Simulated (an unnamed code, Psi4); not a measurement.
# How long does MP2 take for Si2NH6Cl?

Si2NH6Cl has 10 atoms, and is taken here with a charge of +1 and with spin multiplicity 2. A run at the MP2/def2-SVPD level (143 basis functions) needed 4.8 s in Psi4, on 1 thread of an Intel Xeon 6975P-C (Granite Rapids).

Neighbour distances include: Si–Cl 2.12 Å, Si–Si 2.35 Å, Si–N 1.73 Å, Si–H 1.48 to 1.49 Å. Single point, computed with Psi4 1.11. Settings: def2-SVPD (143 functions); unrestricted; density fitting; density fitting for correlation. MP2 (16 frozen orbitals) took 4.8 s on 1 thread of an Intel Xeon 6975P-C (Granite Rapids). Result: energy −1095.19627 hartree, correlation energy −0.52230 hartree.

Another geometry was used too. Neighbour distances include: Si–Cl 2.23 Å, Si–Si 2.36 Å, Si–N 1.72 Å, Si–H 1.47 to 1.49 Å. Single point, computed with the unnamed code. Settings: 3-21G (60 functions); unrestricted HF. Result: energy −1089.45563 hartree.

The MP2/def2-SVPD run was launched with `python calc.py`.

Times are wall-clock times, each measured once on a host shared with other jobs, which makes it rough. The unnamed code was a development build of December 2026. The results hold for the settings shown, and need not be converged.
